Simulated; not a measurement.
# Timings for BSiH4OF: HF and r²SCAN

BSiH4OF has 8 atoms, and is taken here as neutral and with spin multiplicity 1. A run at the r²SCAN-D4/def2-SVP level (80 basis functions) finished in 1.1 s, on 2 threads of an Intel Xeon at 2.7 GHz. Every run below took under ten seconds.

Neighbour distances include: B–F 1.32 Å, B–O 1.33 Å, Si–H 1.49 to 1.50 Å, O–H 0.96 Å. No bond of normal length joins BH2OF and SiH2, which come within 2.36 Å. Single points, computed with an electronic-structure code. Each run used 2 threads of an Intel Xeon at 2.7 GHz.
- r²SCAN-D4 (def2-SVP, 80 functions; no search from other starts): 1.1 s; energy −491.46916 hartree
- HF (STO-3G, 28 functions): 0.16 s; energy −484.19681 hartree

No cost ratio is given, since the runs differ in settings.

The r²SCAN-D4/def2-SVP run was launched with `dft run input.yaml --threads 2 --pin off --max-ram 4350MiB --events-out events.jsonl --progress --plain --runs-dir runs`.

Times are wall-clock times, each measured once on a host shared with other jobs, which makes it rough. The times of the program are those of a development build of December 2026. Unless noted, its times include a search for a lower state from other starts. The results hold for the settings shown, and need not be converged.
